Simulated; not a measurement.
AlSiNH3Cl at 2 levels of theory: results, times and hardware

AlSiNH3Cl (SMILES N=[Si+][AlH2-][Cl]) has 7 atoms, and is taken here as neutral and with spin multiplicity 1. A run at the r²SCAN-D4/def2-SVP level (83 basis functions) needed 0.74 s, on 2 threads of an Intel Xeon 6975P-C (Granite Rapids). Every run below took under ten seconds.

Neighbour distances include: Al–Cl 2.05 Å, Al–Si 2.51 Å, Si–N 1.58 Å, Al–H 1.57 Å. Single points, run with an electronic-structure code. Each run used 2 threads of an Intel Xeon 6975P-C (Granite Rapids).

Method     Basis                    Energy (hartree)  HOMO–LUMO gap (eV)  Wall time  Notes
r²SCAN-D4  def2-SVP (83 functions)  −1048.22759       3.61                0.74 s     no search from other starts
HF         STO-3G (35 functions)    −1034.69119       –                   0.10 s

No cost ratio is given, since the runs differ in settings.

The r²SCAN-D4/def2-SVP run was launched with:
    dft run input.yaml --threads 2 --pin off --max-ram 4350MiB --events-out events.jsonl --progress --plain --runs-dir runs

Each time is the wall time of a single run on a shared host, where other jobs can slow it. The times of the program are those of a development build of December 2026. Unless noted, its times include a search for a lower state from other starts. Results belong to these settings; their convergence is not shown here.
